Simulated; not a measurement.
# What PBEsol and r²SCAN cost for HgIBr

The system is a crystal of composition HgIBr. A relaxation of cell and atoms at the r²SCAN+rVV10 level (6 atoms, 6×6×6 k mesh) took 3.7 min, on 2 threads of an Arm Neoverse V1.

Starting cell: 6 atoms, space group R-3m, edges of 13.421 Å, angles of 17.9°, 33.32 Å³ per atom. Relaxation of cell and atoms, run with an electronic-structure code. Settings: plane waves to 500 eV with PAW; a 6×6×6 k mesh; no spin polarisation. r²SCAN+rVV10 took 3.7 min on 2 threads of an Arm Neoverse V1. Result: relaxed volume 32.86 Å³/atom, gap 1.45 eV.

Starting cell: 6 atoms, space group P1, edges of 13.324, 13.315 and 13.317 Å, angles of 18.2°, 18.5° and 18.3°, 33.98 Å³ per atom. Relaxation of cell and atoms, run with an electronic-structure code. Settings: plane waves to 420 eV with PAW; a 6×6×6 k mesh; no spin polarisation. PBEsol took 16 min on 2 threads of an Arm Neoverse V1. Result: relaxed volume 35.96 Å³/atom, gap 1.78 eV.

The r²SCAN+rVV10 run was launched with `dft run input.yaml --threads 2 --pin off --max-ram 2211MiB --backend cpu --events-out ev --progress --plain --runs-dir out`.

Each time is the wall time of a single run on a host shared with other jobs, which makes it rough. The program was a development build of December 2026, and later builds may differ in speed. Gaps are read on the k mesh, which can miss the band edges. The results hold for the settings shown, and need not be converged.
